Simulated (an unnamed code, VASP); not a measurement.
# How long does r²SCAN take for TlSbF4?

The system is a periodic cell of composition TlSbF4. A relaxation of cell and atoms at the r²SCAN+rVV10 level (6 atoms, 4×4×4 k mesh) finished in 1.8 h in VASP, with 1 MPI rank on an Intel Xeon (Emerald Rapids).

Starting cell: 6 atoms, edges of 7.574 Å, angles of 118°, 118° and 93.6°, 52.68 Å³ per atom. Relaxation of cell and atoms, computed with VASP 6.6.1. Settings: plane waves to 660 eV with PAW (F, Sb, Tl_d); a 4×4×4 k mesh; no spin polarisation. r²SCAN+rVV10 took 1.8 h with 1 MPI rank on an Intel Xeon (Emerald Rapids). Result: relaxed volume 52.29 Å³/atom, gap 3.62 eV.

The time of r²SCAN+rVV10 includes a first relaxation with PBE, which took 44 min.

Starting cell: 6 atoms, space group P1, edges of 7.587, 7.600 and 7.697 Å, angles of 118.5°, 117.9° and 94.1°, 53.20 Å³ per atom. Relaxation of cell and atoms, computed with the unnamed code. Settings: plane waves to 420 eV with PAW; a 4×4×4 k mesh; no spin polarisation; PBEsol. Result: relaxed volume 19.51 Å³/atom, gap 4.03 eV.

Each step of the r²SCAN+rVV10 run was launched with `mpirun -np 1 vasp_std > vasp.out`.

Times are wall-clock times, each measured once on a host shared with other jobs, which makes it rough. The unnamed code was a development build of December 2026. Gaps are read on the k mesh, which can miss the band edges. The results hold for the settings shown, and need not be converged.
